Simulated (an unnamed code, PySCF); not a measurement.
# How long does CCSD(T) take for C3H9AlF2O?

C3H9AlF2O (SMILES C[O+](CF)[AlH2-][CH2]F) has 16 atoms, and is taken here as neutral and with spin multiplicity 1. A run at the CCSD(T)/def2-SVP level (147 basis functions) took 37 s in the unnamed code, on 4 threads of an Arm Neoverse V1.

Neighbour distances include: Al–O 2.02 Å, Al–C 2.00 Å, C–F 1.36 to 1.42 Å, C–O 1.40 to 1.45 Å. Single points, run with the unnamed code. Hardware for each run: 4 threads of an Arm Neoverse V1.
- MP2 (def2-TZVPP, 354 functions; 11 frozen orbitals): 9.6 s; energy −635.99958 hartree, correlation energy −1.34804 hartree
- CCSD(T) (def2-SVP, 147 functions; 11 frozen orbitals): 37 s; energy −635.23971 hartree, correlation energy −1.14336 hartree

No cost ratio is given, since the runs differ in settings.

Another geometry was used too. Neighbour distances include: Al–O 1.93 Å, Al–C 2.03 Å, C–F 1.36 to 1.45 Å, C–O 1.37 to 1.42 Å. NMR calculation with field gradients, run with PySCF 2.14.0 (with in-house routines). Settings: pcSseg-1 (171 functions); density fitting; PBE0. Result: mean C shielding 99.7 ppm, mean H shielding 26.80 ppm, HOMO–LUMO gap 7.36 eV.

Another geometry was used too. Neighbour distances include: Al–O 1.91 Å, Al–C 2.04 Å, C–F 1.36 to 1.41 Å, C–O 1.38 to 1.43 Å. Single point, run with the unnamed code. Settings: def2-SVP (147 functions); no search from other starts. r²SCAN-D4 took 2.1 s on 4 threads of an Arm Neoverse V1. Result: energy −636.43139 hartree.

The CCSD(T)/def2-SVP run was launched with `dft run input.yaml --threads 4 --pin off --max-ram 7830MiB --events-out events.jsonl --progress --plain --runs-dir runs`.

Times are wall-clock times, each measured once on a host shared with other jobs, which makes it rough. The times of the unnamed code are those of a development build of December 2026. Unless noted, its times include a search for a lower state from other starts. The results hold for the settings shown, and need not be converged.
